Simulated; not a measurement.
Timings for C2H7LiN2: PBE0, CCSD(T) and more

C2H7LiN2 has 12 atoms, and is taken here as neutral and with spin multiplicity 1. A run at the CCSD(T)/def2-SVP level (100 basis functions) finished in 34 s, on 2 threads of an AMD EPYC (Zen 3). Every run below took under a minute.

Neighbour distances include: C–N 1.43 to 1.48 Å, C–C 1.52 Å, Li–N 1.77 to 2.03 Å, N–H 1.02 Å. Single points, run with an electronic-structure code. Each run used 2 threads of an AMD EPYC (Zen 3).

Method   Basis                       Energy (hartree)  Correlation energy (hartree)  HOMO–LUMO gap (eV)  Dipole (D)  Wall time  Notes
PBE0     def2-TZVPD (228 functions)  −197.29186        –                             3.66                4.48        28 s       also forces
MP2      def2-TZVPP (241 functions)  −197.06521        −0.82996                      –                   –           21 s       4 frozen orbitals
CCSD(T)  def2-SVP (100 functions)    −196.72560        −0.71039                      –                   –           34 s       4 frozen orbitals

No ratio to PBE0/def2-TZVPD is drawn for MP2/def2-TZVPP or CCSD(T)/def2-SVP, since the runs differ in settings.

The CCSD(T)/def2-SVP run was launched with:
    dft run input.yaml --threads 2 --pin off --max-ram 4350MiB --events-out events.jsonl --progress --plain --runs-dir runs

Times are wall-clock times, each measured once on a shared host, where other jobs can slow it. The times of the program are those of a development build of December 2026. Unless noted, its times include a search for a lower state from other starts. The results hold for the settings shown, and need not be converged.
